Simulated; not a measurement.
# AlSi2H6 at 6 levels of theory: results, times and hardware

AlSi2H6 has 9 atoms, and is taken here with a charge of +1 and with spin multiplicity 1. A run at the CCSD(T)/def2-TZVPP level (210 basis functions) finished in 49 s, on 2 threads of an Intel Xeon Platinum 8259CL (Cascade Lake). Every run below took under a minute.

Neighbour distances: Al–Si 2.38 to 2.39 Å, Si–H 1.48 to 1.77 Å, H–H 0.77 Å. No bond of normal length joins AlSi2H4 and H2, which come within 2.08 Å. Single points, run with an electronic-structure code. Settings: def2-TZVPP (210 functions). Hardware for each run: 2 threads of an Intel Xeon Platinum 8259CL (Cascade Lake).
- PBE-D4: 3.6 s; energy −824.22877 hartree
- r²SCAN-D4: 7.5 s; energy −824.57366 hartree
- B3LYP-D4: 6.5 s; energy −824.73858 hartree
- PBE0-D4: 5.0 s; energy −824.30115 hartree, HOMO–LUMO gap 3.53 eV
- ωB97M-V: 15 s; energy −824.57685 hartree
- CCSD(T) (15 frozen orbitals): 49 s; energy −823.31657 hartree, correlation energy −0.40829 hartree

With matching settings and hardware, r²SCAN-D4 took about 2.1 times as long as PBE-D4, ωB97M-V about 4.2 times and CCSD(T) about 14 times.

The CCSD(T) run was launched with `dft run in.yaml --threads 2 --pin off --events-out ev --progress --plain --max-ram 4352MiB`.

Each time is the wall time of a single run on a shared host, where other jobs can slow it. The program was a development build of December 2026, and later builds may differ in speed. Unless noted, its times include a search for a lower state from other starts. Results belong to these settings; their convergence is not shown here.
